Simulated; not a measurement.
C3H8Si: results and run times by method

C3H8Si (SMILES CCC[SiH]) has 12 atoms, and is taken here as neutral and with spin multiplicity 1. A run at the r²SCAN-D4/def2-SVP level (100 basis functions) needed 4.2 s, on 2 threads of an AMD EPYC (Zen 3). Every run below took under ten seconds.

Neighbour distances: Si–C 1.92 Å, C–C 1.52 to 1.53 Å, Si–H 1.50 Å, C–H 1.09 to 1.10 Å. Single points, run with an electronic-structure code. Each one ran with 2 threads of an AMD EPYC (Zen 3).

Method     Basis                     Energy (hartree)  Wall time  Notes
r²SCAN-D4  def2-SVP (100 functions)  −408.26925        4.2 s      no search from other starts
HF         STO-3G (32 functions)     −402.41997        0.72 s

No ratio is drawn from the two times, since the runs differ in settings.

The r²SCAN-D4/def2-SVP run was launched with:
    dft run input.yaml --threads 2 --pin off --max-ram 4350MiB --events-out events.jsonl --progress --plain --runs-dir runs

Each time is the wall time of a single run on a shared host, where other jobs can slow it. The program was a development build of December 2026, and later builds may differ in speed. Unless noted, its times include a search for a lower state from other starts. The results hold for the settings shown, and need not be converged.
